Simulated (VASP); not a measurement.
# Timings for HfAl2Si2: LDA and r²SCAN

The system is a crystal of composition HfAl2Si2. A run at the r²SCAN level (5 atoms, 10×10×5 k mesh) took 13 min in VASP, with 1 MPI rank on an AMD EPYC (Zen 5).

Cell: 5 atoms, space group P-3m1, edges of 3.959, 3.959 and 6.873 Å, angles of 90°, 90° and 60°, 18.65 Å³ per atom. Single points with forces and stress, run with VASP 6.6.1. Settings: no spin polarisation.

| Method | Basis | k mesh | Gap (eV) | Pressure (GPa) | Largest force (eV/Å) | Wall time | Hardware | Notes |
| --- | --- | --- | --- | --- | --- | --- | --- | --- |
| LDA | PAW (Al, Hf_pv, Si), 500 eV | 5×5×3 | none | −4.6 | 1.579 | 25 s | 1 MPI rank, Intel Xeon |  |
| r²SCAN | PAW (Al, Hf_pv, Si), 550 eV | 10×10×5 | none | −2.2 | 1.474 | 13 min | 1 MPI rank, AMD EPYC (Zen 5) | also fields on a grid |

No cost ratio is given, since the runs differ in hardware and settings. The forces show that the atoms are well away from equilibrium. The time of r²SCAN includes a first step with PBE, which took 2.7 min.

Each step of the r²SCAN run was launched with `mpirun -np 1 vasp_std > vasp.out`.

Each time is the wall time of a single run on a host shared with other jobs, which makes it rough. The results hold for the settings shown, and need not be converged.
